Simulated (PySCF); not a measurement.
# Timings for C7H3NO2: LDA and PBE0

C7H3NO2 (SMILES N#Cc1coc2ccoc12) has 13 atoms, and is taken here as neutral and with spin multiplicity 1. An NMR calculation at the PBE0/pcSseg-1 level (185 basis functions) needed 26 s in PySCF, on 1 thread of an Intel Xeon Platinum 8488C (Sapphire Rapids).

Neighbour distances: C–O 1.34 to 1.36 Å, C–N 1.15 Å, C–C 1.37 to 1.42 Å, C–H 1.07 Å. NMR calculations, computed with PySCF 2.14.0 (with in-house routines). Settings: density fitting. Each one ran with 1 thread of an Intel Xeon Platinum 8488C (Sapphire Rapids).

| Method | Basis | Mean C shielding (ppm) | Mean H shielding (ppm) | HOMO–LUMO gap (eV) | Wall time | Notes |
| --- | --- | --- | --- | --- | --- | --- |
| LDA | MINI (53 functions) | 112.8 | 22.26 | 3.95 | 7.1 s |  |
| PBE0 | pcSseg-1 (185 functions) | 53.5 | 24.26 | 5.46 | 26 s | also field gradients |

No ratio is drawn from the two times, since the runs differ in settings.

Each time is the wall time of a single run on a host shared with other jobs, which makes it rough. Results belong to these settings; their convergence is not shown here.
